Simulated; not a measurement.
What PBE and MRCISD+Q cost for CuF3

CuF3 has 4 atoms, and is taken here with a charge of +1 and with spin multiplicity 2. A run at the MRCISD+Q(9,9)/def2-SVP level (73 basis functions) needed 50 s, on one NVIDIA H100 GPU and 2 threads of an AMD EPYC 7R13 (Zen 3). Every run below took under five minutes.

Neighbour distances: Cu–F 1.70 Å. Single points, computed with an electronic-structure code. Settings: def2-SVP (73 functions).

Method         Energy (hartree)  Correlation energy (hartree)  Wall time  Hardware                                            Notes
PBE            −1938.51622       –                             66 s       1 thread, AMD EPYC 7R13 (Zen 3)                     unrestricted
r²SCAN         −1938.89641       –                             91 s       1 thread, AMD EPYC 7R13 (Zen 3)                     unrestricted; also forces
HF             −1936.26963       –                             49 s       1 thread, AMD EPYC 7R13 (Zen 3)                     unrestricted
B3LYP          −1939.03546       –                             45 s       1 thread, AMD EPYC 7R13 (Zen 3)                     unrestricted
HSE06          −1938.44317       –                             92 s       1 thread, AMD EPYC 7R13 (Zen 3)                     unrestricted
PBE0           −1938.45665       –                             83 s       1 thread, AMD EPYC 7R13 (Zen 3)                     unrestricted; also forces
B2PLYP         −1938.40499       –                             84 s       1 thread, AMD EPYC 7R13 (Zen 3)                     12 frozen orbitals; unrestricted
RPA@PBE        −1937.37791       −1.44073                      1.9 min    1 thread, AMD EPYC 7R13 (Zen 3)                     12 frozen orbitals; unrestricted
MRCISD+Q(9,9)  −1937.01015       –                             50 s       1 × NVIDIA H100 + 2 threads, AMD EPYC 7R13 (Zen 3)  frozen core; restricted open-shell

No ratio to PBE is drawn for the higher levels, because of different hardware or settings or searches for a lower state. ⟨S²⟩ of the unrestricted determinant reaches 1.75, against 0.75 for a pure spin state.

The MRCISD+Q(9,9) run was launched with:
    dft run in.yaml --threads 2 --pin off --events-out ev --progress --plain --max-ram 24576MiB --backend cuda --devices 0, --max-vram 18GiB

Times are wall-clock times, each measured once on a host shared with other jobs, which makes it rough. Other jobs may have used the GPU too. The times of the program are those of a development build of December 2026. Unless noted, its times include a search for a lower state from other starts. The results hold for the settings shown, and need not be converged.
